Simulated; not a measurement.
# CoF3 at 3 levels of theory: results, times and hardware

CoF3 has 4 atoms, and is taken here with a charge of −1 and with spin multiplicity 4, which need not be its ground state. A run at the PBE0-D4/def2-TZVPD level (168 basis functions) finished in 14 s, on 2 threads of an Intel Xeon 6975P-C (Granite Rapids), building on an earlier run. Every run below took under a minute.

Neighbour distances: Co–F 1.72 Å. Single points, run with an electronic-structure code. Settings: def2-TZVPD (168 functions); unrestricted; no search from other starts; started from an earlier run. Each run used 2 threads of an Intel Xeon 6975P-C (Granite Rapids).
- PBE-D4: 11 s; energy −1682.11005 hartree
- r²SCAN-D4: 58 s; energy −1682.49249 hartree
- PBE0-D4: 14 s; energy −1682.10560 hartree

No ratio to PBE-D4 is drawn for r²SCAN-D4 or PBE0-D4, because of a start from an earlier run. The highest filled level lies above zero in at least one run, where the extra charge is then held only by the finite basis.

The PBE0-D4 run was launched with `dft run in.yaml --threads 2 --pin off --events-out ev --progress --plain --max-ram 4352MiB`.

Times are wall-clock times, each measured once on a host shared with other jobs, which makes it rough. The program was a development build of December 2026, and later builds may differ in speed. Results belong to these settings; their convergence is not shown here.
